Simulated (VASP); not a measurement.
# Timings for Y2Se: PBE and r²SCAN

The system is a crystal of composition Y2Se. A run at the r²SCAN+SOC level (3 atoms, 6×6×6 k mesh) needed 12 min in VASP, with 1 MPI rank on an Intel Xeon.

Starting cell: 3 atoms, space group Fm-3m, edges of 4.936 Å, angles of 60°, 28.34 Å³ per atom. Relaxation of cell and atoms, computed with VASP 6.6.1. Settings: plane waves to 500 eV with PAW (Se, Y_sv); a 5×5×5 k mesh; no spin polarisation. PBE took 42 s with 1 MPI rank on an Intel Xeon. Result: relaxed volume 26.60 Å³/atom, no gap.

Another cell: 3 atoms, space group Fm-3m, edges of 5.002 Å, angles of 60°, 29.49 Å³ per atom. Single point with populations and fields on a grid, computed with VASP 6.6.1. Settings: plane waves to 550 eV with PAW (Se, Y_sv); a 6×6×6 k mesh; noncollinear spin. r²SCAN+SOC took 12 min with 1 MPI rank on an Intel Xeon. Result: pressure −5.9 GPa.

The time of r²SCAN+SOC includes a first step with PBE, which took 3.2 min.

Each step of the r²SCAN+SOC run was launched with `mpirun -np 1 vasp_ncl > vasp.out`.

Times are wall-clock times, each measured once on a shared host, where other jobs can slow it. The results hold for the settings shown, and need not be converged.
